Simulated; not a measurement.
# What PBE and B3LYP cost for C2H6BrGa

C2H6BrGa (SMILES [CH3][GaH][CH2]Br) has 10 atoms, and is taken here as neutral and with spin multiplicity 1. A geometry optimisation at the B3LYP-D4/def2-SVP level (122 basis functions) took 67 s, on 2 threads of an Arm Neoverse N1. Every run below took under five minutes.

Neighbour distances at the start: C–Br 1.99 Å, Ga–C 1.93 to 1.94 Å, Ga–H 0.53 Å, C–H 1.05 to 1.16 Å. Geometry optimisations, computed with an electronic-structure code. Settings: def2-SVP (122 functions).

| Method | Energy (hartree) | Dipole (D) | Wall time | Hardware | Notes |
| --- | --- | --- | --- | --- | --- |
| PBE-D4 | −4577.41628 | 1.49 | 22 s | 4 threads, Arm Neoverse V1 |  |
| B3LYP-D4 | −4578.29865 | 1.67 | 67 s | 2 threads, Arm Neoverse N1 | no search from other starts |

No cost ratio is given, since the runs differ in hardware and settings.

The B3LYP-D4 run was launched with `dft run input.yaml --threads 2 --pin off --max-ram 3072MiB --backend cpu --events-out ev --progress --plain --runs-dir out`.

Times are wall-clock times, each measured once on a shared host, where other jobs can slow it. The times of the program are those of a development build of December 2026. Unless noted, its times include a search for a lower state from other starts. The results hold for the settings shown, and need not be converged.
